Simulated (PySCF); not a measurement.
# C2H9NSeSi: results and run times by method

C2H9NSeSi (SMILES CN(C)[SiH2][SeH]) has 14 atoms, and is taken here as neutral and with spin multiplicity 1. An NMR calculation at the B3LYP/pcSseg-1 level (161 basis functions) finished in 23 s in PySCF, on 1 thread of an Intel Xeon Platinum 8259CL (Cascade Lake). Every run below took under a minute.

Neighbour distances include: Si–Se 2.30 Å, Si–N 1.73 Å, C–N 1.44 Å, Se–H 1.47 Å. NMR calculations, computed with PySCF 2.14.0 (with in-house routines). Settings: pcSseg-1 (161 functions); density fitting. Hardware for each run: 1 thread of an Intel Xeon Platinum 8259CL (Cascade Lake).
- BP86: 34 s; mean C shielding 138.9 ppm, mean H shielding 28.15 ppm, HOMO–LUMO gap 4.51 eV
- PBE: 34 s; mean C shielding 139.5 ppm, mean H shielding 28.09 ppm, HOMO–LUMO gap 4.47 eV
- B3LYP: 23 s; mean C shielding 139.5 ppm, mean H shielding 28.40 ppm, HOMO–LUMO gap 6.17 eV
- CAM-B3LYP: 31 s; mean C shielding 143.7 ppm, mean H shielding 28.39 ppm, HOMO–LUMO gap 9.01 eV
- PBE0: 21 s; mean C shielding 145.2 ppm, mean H shielding 28.26 ppm, HOMO–LUMO gap 6.61 eV

With matching settings and hardware, PBE0 took about 0.61 times as long as PBE. A ratio under one can come from fewer iterations or a quieter host.

Each time is the wall time of a single run on a host shared with other jobs, which makes it rough. The results hold for the settings shown, and need not be converged.
